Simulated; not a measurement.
# Timings for C3H4ClNOSi: r²SCAN, CCSD(T) and more

C3H4ClNOSi (SMILES [SiH3]c1nc(Cl)co1) has 11 atoms, and is taken here as neutral and with spin multiplicity 1. A run at the CCSD(T)/def2-SVP level (126 basis functions) needed 29 s, on 2 threads of an Arm Neoverse V2. Every run below took under a minute.

Neighbour distances include: C–Cl 1.72 Å, Si–C 1.89 Å, C–O 1.36 to 1.37 Å, C–N 1.31 to 1.37 Å. Single points, run with an electronic-structure code. Hardware for each run: 2 threads of an Arm Neoverse V2.
- MP2 (def2-TZVPP, 295 functions; 15 frozen orbitals): 14 s; energy −994.96526 hartree, correlation energy −1.20765 hartree
- CCSD(T) (def2-SVP, 126 functions; 15 frozen orbitals): 29 s; energy −994.25520 hartree, correlation energy −1.04389 hartree

No ratio is drawn from the two times, since the runs differ in settings.

Another geometry was used too. Neighbour distances include: C–Cl 1.69 Å, Si–C 1.88 Å, C–O 1.35 Å, C–N 1.30 to 1.36 Å. Single point, run with an electronic-structure code. Settings: def2-SVP (126 functions); no search from other starts. r²SCAN-D4 took 3.3 s on 2 threads of an Arm Neoverse V2. Result: energy −995.75691 hartree, HOMO–LUMO gap 4.68 eV.

The CCSD(T)/def2-SVP run was launched with `dft run input.yaml --threads 2 --pin off --max-ram 5220MiB --events-out events.jsonl --progress --plain --runs-dir runs`.

Each time is the wall time of a single run on a host shared with other jobs, which makes it rough. The times of the program are those of a development build of December 2026. Unless noted, its times include a search for a lower state from other starts. The results hold for the settings shown, and need not be converged.
